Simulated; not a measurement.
# BSiH4OF3: results and run times by method

BSiH4OF3 has 10 atoms, and is taken here as neutral and with spin multiplicity 1. A geometry optimisation at the PBE0-D4/def2-SVP level (108 basis functions) finished in 74 s, on 4 threads of an Arm Neoverse V1.

Neighbour distances at the start include: Si–O 1.69 Å, B–F 1.32 Å, B–O 1.38 Å, Si–H 1.49 Å. No bond of normal length joins BSiH3OF2 and HF, which come within 2.21 Å. Geometry optimisation, computed with an electronic-structure code. Settings: def2-SVP (108 functions). PBE0-D4 took 74 s on 4 threads of an Arm Neoverse V1. Result: energy −690.78888 hartree, dipole 2.18 D.

Neighbour distances at the start include: Si–O 1.72 Å, B–F 1.35 Å, B–O 1.41 Å, Si–H 1.48 Å. No bond of normal length joins BSiH3OF2 and HF, which come within 2.27 Å. Geometry optimisation, run with an electronic-structure code. Settings: 6-31G (66 functions). HF took 74 s on 1 thread of an Intel Xeon Platinum 8375C (Ice Lake). Result: energy −689.15539 hartree, dipole 2.02 D.

The PBE0-D4/def2-SVP run was launched with `dft run input.yaml --threads 4 --pin off --max-ram 5120MiB --backend cpu --events-out ev --progress --plain --runs-dir out`.

Each time is the wall time of a single run on a shared host, where other jobs can slow it. The program was a development build of December 2026, and later builds may differ in speed. Unless noted, its times include a search for a lower state from other starts. Results belong to these settings; their convergence is not shown here.
